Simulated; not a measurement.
# What r²SCAN and CCSD(T) cost for Si3H6Cl

Si3H6Cl (SMILES [SiH3][Si+]([SiH3])Cl) has 10 atoms, and is taken here with a charge of +1 and with spin multiplicity 1. A run at the CCSD(T)/def2-SVP level (102 basis functions) took 5.7 s, on 2 threads of an Intel Xeon Platinum 8375C (Ice Lake).

Neighbour distances: Si–Cl 2.02 Å, Si–Si 2.37 Å, Si–H 1.48 to 1.49 Å. Single points, computed with an electronic-structure code. Each one ran with 2 threads of an Intel Xeon Platinum 8375C (Ice Lake).

| Method | Basis | Energy (hartree) | Correlation energy (hartree) | Wall time | Notes |
| --- | --- | --- | --- | --- | --- |
| MP2 | def2-TZVPP (252 functions) | −1330.12959 | −0.52941 | 7.2 s | 20 frozen orbitals |
| CCSD(T) | def2-SVP (102 functions) | −1329.62001 | −0.49248 | 5.7 s | 20 frozen orbitals |

No cost ratio is given, since the runs differ in settings.

Another geometry was used too. Neighbour distances: Si–Cl 2.00 Å, Si–Si 2.40 Å, Si–H 1.46 to 1.47 Å. Single point, computed with an electronic-structure code. Settings: def2-SVP (102 functions); no search from other starts. r²SCAN-D4 took 1.9 s on 2 threads of an Intel Xeon Platinum 8375C (Ice Lake). Result: energy −1331.48240 hartree, HOMO–LUMO gap 2.94 eV.

The CCSD(T)/def2-SVP run was launched with `dft run input.yaml --threads 2 --pin off --max-ram 4350MiB --events-out events.jsonl --progress --plain --runs-dir runs`.

Times are wall-clock times, each measured once on a host shared with other jobs, which makes it rough. The program was a development build of December 2026, and later builds may differ in speed. Unless noted, its times include a search for a lower state from other starts. Results belong to these settings; their convergence is not shown here.
